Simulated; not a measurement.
SiH3S2OF at 2 levels of theory: results, times and hardware

SiH3S2OF (SMILES O[Si](F)(S)S) has 8 atoms, and is taken here as neutral and with spin multiplicity 3, which need not be its ground state. A run at the r²SCAN50-D4/def2-TZVP level (191 basis functions) took 13 s, on 4 threads of an Arm Neoverse V2. Every run below took under a minute.

Neighbour distances include: Si–S 2.11 to 2.12 Å, Si–F 1.59 Å, Si–O 1.63 Å, S–H 1.34 to 1.35 Å. Single points, computed with an electronic-structure code. Each run used 4 threads of an Arm Neoverse V2.

Method       Basis                       Energy (hartree)  Dipole (D)  Wall time  Notes
r²SCAN50-D4  def2-TZVP (191 functions)   −1262.61759       –           13 s       unrestricted
ωB97X-V      def2-mTZVP (118 functions)  −1262.54827       2.16        49 s       restricted open-shell; also forces

No cost ratio is given, since the runs differ in settings.

The r²SCAN50-D4/def2-TZVP run was launched with:
    dft run in.yaml --threads 4 --pin off --events-out ev --progress --plain --max-ram 10444MiB

Times are wall-clock times, each measured once on a host shared with other jobs, which makes it rough. The program was a development build of December 2026, and later builds may differ in speed. Unless noted, its times include a search for a lower state from other starts. The results hold for the settings shown, and need not be converged.
